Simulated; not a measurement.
# The cost of calculations on C3H10GeO

C3H10GeO (SMILES CC(O)[CH2][GeH3]) has 15 atoms, and is taken here as neutral and with spin multiplicity 1. A run at the CCSD(T)/def2-SVP level (138 basis functions) needed 34 s, on 2 threads of an Intel Xeon Platinum 8259CL (Cascade Lake). Every run below took under a minute.

Neighbour distances include: Ge–C 1.99 Å, C–O 1.43 Å, C–C 1.52 to 1.54 Å, Ge–H 1.55 to 1.56 Å. Single points, computed with an electronic-structure code. Each run used 2 threads of an Intel Xeon Platinum 8259CL (Cascade Lake).

| Method | Basis | Energy (hartree) | Correlation energy (hartree) | Wall time | Notes |
| --- | --- | --- | --- | --- | --- |
| MP2 | def2-TZVPP (312 functions) | −2270.75663 | −1.03946 | 15 s | 13 frozen orbitals |
| CCSD(T) | def2-SVP (138 functions) | −2270.17459 | −0.94204 | 34 s | 13 frozen orbitals |

No cost ratio is given, since the runs differ in settings.

Another geometry was used too. Neighbour distances include: Ge–C 1.98 Å, C–O 1.42 Å, C–C 1.52 to 1.53 Å, Ge–H 1.49 to 1.50 Å. Single point, computed with an electronic-structure code. Settings: def2-SVP (138 functions); no search from other starts. r²SCAN-D4 took 2.6 s on 2 threads of an Intel Xeon Platinum 8259CL (Cascade Lake). Result: energy −2272.02226 hartree, HOMO–LUMO gap 7.57 eV.

The CCSD(T)/def2-SVP run was launched with `dft run input.yaml --threads 2 --pin off --max-ram 5220MiB --events-out events.jsonl --progress --plain --runs-dir runs`.

Each time is the wall time of a single run on a host shared with other jobs, which makes it rough. The times of the program are those of a development build of December 2026. Unless noted, its times include a search for a lower state from other starts. The results hold for the settings shown, and need not be converged.
